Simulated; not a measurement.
# Timings for CH3BeFO: HF and r²SCAN

CH3BeFO (SMILES C=[O+][BeH-][F]) has 7 atoms, and is taken here as neutral and with spin multiplicity 1. A run at the r²SCAN-D4/def2-SVP level (66 basis functions) finished in 1.2 s, on 1 thread of an Arm Neoverse V2.

Neighbour distances include: C–O 1.20 Å, Be–F 1.42 Å, Be–O 1.75 Å, C–H 1.09 to 1.10 Å. Single points, computed with an electronic-structure code. Each run used 1 thread of an Arm Neoverse V2.

| Method | Basis | Energy (hartree) | Wall time | Notes |
| --- | --- | --- | --- | --- |
| r²SCAN-D4 | def2-SVP (66 functions) | −229.47071 | 1.2 s | no search from other starts |
| HF | STO-3G (23 functions) | −225.50733 | 0.14 s |  |

No cost ratio is given, since the runs differ in settings.

The r²SCAN-D4/def2-SVP run was launched with `dft run input.yaml --threads 1 --pin off --max-ram 2610MiB --events-out events.jsonl --progress --plain --runs-dir runs`.

Each time is the wall time of a single run on a shared host, where other jobs can slow it. The program was a development build of December 2026, and later builds may differ in speed. Unless noted, its times include a search for a lower state from other starts. Results belong to these settings; their convergence is not shown here.
